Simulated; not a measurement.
# What PBE and PBE0 cost for Li4Se2

Li4Se2 has 6 atoms, and is taken here as neutral and with spin multiplicity 3, which need not be its ground state. A run at the PBE0-D4/def2-TZVP level (152 basis functions) needed 6.5 s, on 4 threads of an Arm Neoverse V1. Every run below took under ten seconds.

Neighbour distances: Li–Se 2.32 to 2.49 Å. Single points, computed with an electronic-structure code. Settings: def2-TZVP (152 functions); unrestricted; no search from other starts. Each one ran with 4 threads of an Arm Neoverse V1.

| Method | Energy (hartree) | Wall time | Notes |
| --- | --- | --- | --- |
| PBE-D4 | −4832.55510 | 3.4 s | started from an earlier run |
| r²SCAN-D4 | −4833.32543 | 9.5 s | started from an earlier run |
| PBE0-D4 | −4832.72402 | 6.5 s |  |

No ratio to PBE-D4 is drawn for r²SCAN-D4 or PBE0-D4, because of different settings or a start from an earlier run.

The PBE0-D4 run was launched with `dft run in.yaml --threads 4 --pin off --events-out ev --progress --plain --max-ram 3916MiB`.

Times are wall-clock times, each measured once on a shared host, where other jobs can slow it. The program was a development build of December 2026, and later builds may differ in speed. The results hold for the settings shown, and need not be converged.
